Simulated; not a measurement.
# BaF2: results and run times by method

The system is a crystal of composition BaF2. A run at the HSE06 level (3 atoms, 6×6×6 k mesh) took 33 s, on 2 threads of an Arm Neoverse V2. Every run below took under a minute.

Cell: 3 atoms, space group I4/mmm, edges of 4.668 Å, angles of 133.9°, 133.9° and 67.3°, 17.34 Å³ per atom. Single points with forces, stress, populations and fields on a grid, computed with an electronic-structure code. Settings: no spin polarisation. Each one ran with 2 threads of an Arm Neoverse V2.

| Method | Basis | k mesh | Gap (eV) | Pressure (GPa) | Largest force (eV/Å) | Wall time | Notes |
| --- | --- | --- | --- | --- | --- | --- | --- |
| PBE | PAW, 420 eV | 14×14×14 | 4.33 | 0.0 | 0.003 | 29 s | also bands on a path, DOS and Bader charges |
| r²SCAN | PAW, 500 eV | 14×14×14 | 4.87 | −2.3 | 0.018 | 17 s |  |
| HSE06 | PAW, 420 eV | 6×6×6 | 6.21 | −1.5 | 0.018 | 33 s |  |

No ratio to PBE is drawn for r²SCAN or HSE06, since the runs differ in settings.

The HSE06 run was launched with `dft run input.yaml --threads 2 --pin off --max-ram 2662MiB --backend cpu --events-out ev --progress --plain --runs-dir out`.

Times are wall-clock times, each measured once on a host shared with other jobs, which makes it rough. The times of the program are those of a development build of December 2026. Gaps are read on the k mesh, which can miss the band edges. The results hold for the settings shown, and need not be converged.
